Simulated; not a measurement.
# BeGa47N47 at 2 levels of theory: results, times and hardware

The system is a supercell of composition BeGa47N47. A run at the HSE06 level (95 atoms, 1×1×1 shifted k mesh) took 25 s, on one NVIDIA H100 GPU and 4 threads of an AMD EPYC 7R13 (Zen 3). Every run below took under a minute.

Cell: 95 atoms, edges of 11.150, 11.150 and 10.487 Å, angles of 90°, 90° and 120°, 11.88 Å³ per atom. Single points with forces, computed with an electronic-structure code. Settings: a 1×1×1 shifted k mesh; no spin polarisation. Each one ran with one NVIDIA H100 GPU and 4 threads of an AMD EPYC 7R13 (Zen 3).
- r²SCAN (plane waves to 500 eV with PAW (an earlier set)): 2.9 s; gap 1.29 eV, largest force 0.239 eV/Å
- HSE06 (plane waves to 420 eV with PAW (an earlier set)): 25 s; gap 1.66 eV, largest force 0.354 eV/Å

No ratio is drawn from the two times, since the runs differ in settings. At one k point in this cell, the results of HSE06 may be off.

Times are wall-clock times, each measured once on a shared host, where other jobs can slow it. Other jobs may have used the GPU too. The program was a development build of December 2026, and later builds may differ in speed. Gaps lie between the cell's highest filled and lowest empty level on the k mesh. The results hold for the settings shown, and need not be converged.
